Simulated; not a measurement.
# How long does CCSD(T) take for CH4CaSi?

CH4CaSi has 7 atoms, and is taken here as neutral and with spin multiplicity 1. A run at the CCSD(T)/def2-TZVPP level (165 basis functions) took 29 s, on 2 threads of an Arm Neoverse V2.

Neighbour distances include: Ca–Si 2.74 Å, Ca–C 2.23 Å, Si–C 1.98 Å, Ca–H 2.21 Å. Single points, computed with an electronic-structure code. Hardware for each run: 2 threads of an Arm Neoverse V2.

| Method | Basis | Energy (hartree) | Correlation energy (hartree) | HOMO–LUMO gap (eV) | Dipole (D) | Wall time | Notes |
| --- | --- | --- | --- | --- | --- | --- | --- |
| PBE0 | def2-TZVPD (152 functions) | −1007.19541 | – | 1.99 | 9.87 | 3.6 s | also forces |
| CCSD(T) | def2-TZVPP (165 functions) | −1006.40718 | −0.58915 | – | – | 29 s | 11 frozen orbitals |

No ratio is drawn from the two times, since the runs differ in settings.

The CCSD(T)/def2-TZVPP run was launched with `dft run input.yaml --threads 2 --pin off --max-ram 4350MiB --events-out events.jsonl --progress --plain --runs-dir runs`.

Each time is the wall time of a single run on a host shared with other jobs, which makes it rough. The times of the program are those of a development build of December 2026. Unless noted, its times include a search for a lower state from other starts. The results hold for the settings shown, and need not be converged.
